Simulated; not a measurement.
# Timings for C2H7BClN: PBE, CCSD(T) and more

C2H7BClN has 12 atoms, and is taken here as neutral and with spin multiplicity 1. A run at the CCSD(T)/def2-TZVPP level (264 basis functions) finished in 69 s, on 8 threads of an Arm Neoverse V2. Every run below took under five minutes.

Neighbour distances include: B–Cl 1.77 Å, C–N 1.44 to 1.45 Å, B–N 1.38 Å, C–H 1.09 to 1.10 Å. The geometry need not be a minimum. Single points, computed with an electronic-structure code. Each run used 8 threads of an Arm Neoverse V2.

| Method | Basis | Energy (hartree) | Correlation energy (hartree) | HOMO–LUMO gap (eV) | Wall time | Notes |
| --- | --- | --- | --- | --- | --- | --- |
| BLYP-D4 | def2-TZVPP (264 functions) | −620.30989 | – | – | 1.1 s |  |
| PBE-D4 | def2-TZVPP (264 functions) | −619.97128 | – | – | 1.1 s |  |
| B97M-V | def2-TZVPP (264 functions) | −620.26042 | – | – | 4.2 s |  |
| r²SCAN-D4 | def2-TZVPP (264 functions) | −620.24813 | – | – | 1.9 s |  |
| HF | STO-3G (36 functions) | −611.67902 | – | – | 0.10 s |  |
| B3LYP-D4 | def2-TZVPP (264 functions) | −620.41752 | – | – | 1.2 s |  |
| PBE0-D4 | def2-TZVPP (264 functions) | −620.03335 | – | 7.63 | 1.4 s |  |
| ωB97M-V | def2-TZVPP (264 functions) | −620.27069 | – | – | 3.7 s |  |
| PBE-QIDH | def2-TZVPP (264 functions) | −619.92221 | – | – | 2.5 s | 9 frozen orbitals |
| MP2 | def2-QZVPP (508 functions) | −619.53093 | −0.91750 | – | 11 s | 9 frozen orbitals |
| RPA@PBE | def2-TZVPP (264 functions) | −619.96689 | −1.42570 | – | 2.5 s | 9 frozen orbitals |
| CCSD(T) | def2-TZVPP (264 functions) | −619.53706 | −0.94398 | – | 69 s | 9 frozen orbitals |

On like hardware and at like settings, PBE-QIDH/def2-TZVPP took about 2.3 times as long as PBE-D4/def2-TZVPP, RPA@PBE/def2-TZVPP about 2.3 times and CCSD(T)/def2-TZVPP about 63 times. No ratio to PBE-D4/def2-TZVPP is drawn for MP2/def2-QZVPP, since the runs differ in settings.

The CCSD(T)/def2-TZVPP run was launched with `dft run in.yaml --threads 8 --pin off --events-out ev --progress --plain --max-ram 19148MiB`.

Each time is the wall time of a single run on a shared host, where other jobs can slow it. The program was a development build of December 2026, and later builds may differ in speed. Unless noted, its times include a search for a lower state from other starts. The results hold for the settings shown, and need not be converged.
